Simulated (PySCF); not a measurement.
What KT2 and B3LYP cost for CH5BrF2OSi2

CH5BrF2OSi2 (SMILES FC(F)[SiH2]O[SiH2]Br) has 12 atoms, and is taken here as neutral and with spin multiplicity 1. A run at the B3LYP/def2-SVP level (149 basis functions) finished in 8.0 s in PySCF, on 1 thread of an Arm Neoverse V2. Every run below took under a minute.

Neighbour distances include: Si–Br 2.19 Å, Si–O 1.61 to 1.63 Å, Si–C 1.93 Å, C–F 1.37 Å. Single point, computed with PySCF 2.14.0 (with in-house routines). Settings: def2-SVP (149 functions); density fitting; continuum solvent, acetone. B3LYP took 8.0 s on 1 thread of an Arm Neoverse V2. Result: energy −3468.60060 hartree, HOMO–LUMO gap 8.07 eV, dipole 2.74 D.

The geometry is the same as above. NMR calculation, run with PySCF 2.14.0 (with in-house routines). Settings: pcSseg-1 (182 functions); density fitting; continuum solvent, acetone. KT2 took 15 s on 1 thread of an Arm Neoverse V2. Result: mean C shielding 58.1 ppm, mean H shielding 25.72 ppm, HOMO–LUMO gap 5.88 eV.

Each time is the wall time of a single run on a host shared with other jobs, which makes it rough. The results hold for the settings shown, and need not be converged.
